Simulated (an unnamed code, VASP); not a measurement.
LiVO3 at 2 levels of theory: results, times and hardware

The system is a crystal of composition LiVO3. A relaxation of cell and atoms at the r²SCAN+rVV10 level (10 atoms, 6×6×6 k mesh) finished in 24 s in the unnamed code, on 4 threads of an Intel Xeon 6975P-C (Granite Rapids).

Starting cell: 10 atoms, space group R-3, edges of 5.443 Å, angles of 53.3°, 9.61 Å³ per atom. Relaxation of cell and atoms, run with the unnamed code. Settings: plane waves to 500 eV with PAW; a 6×6×6 k mesh; no spin polarisation. r²SCAN+rVV10 took 24 s on 4 threads of an Intel Xeon 6975P-C (Granite Rapids). Result: relaxed volume 9.53 Å³/atom, gap 2.98 eV.

The cell is the same as at the start above. Single point with forces, stress and fields on a grid, run with VASP 6.6.1. Settings: plane waves to 750 eV with PAW (Li_sv, O, V_sv); a 6×6×6 k mesh; no spin polarisation; PBEsol with 1 MPI rank on an Intel Xeon Platinum 8488C (Sapphire Rapids). Result: gap 2.63 eV, pressure 0.6 GPa, largest force 0.138 eV/Å.

The r²SCAN+rVV10 run was launched with:
    dft run input.yaml --threads 4 --pin off --max-ram 4608MiB --backend cpu --events-out ev --progress --plain --runs-dir out

Times are wall-clock times, each measured once on a shared host, where other jobs can slow it. The unnamed code was a development build of December 2026, and later builds may differ in speed. Gaps are read on the k mesh, which can miss the band edges. The results hold for the settings shown, and need not be converged.
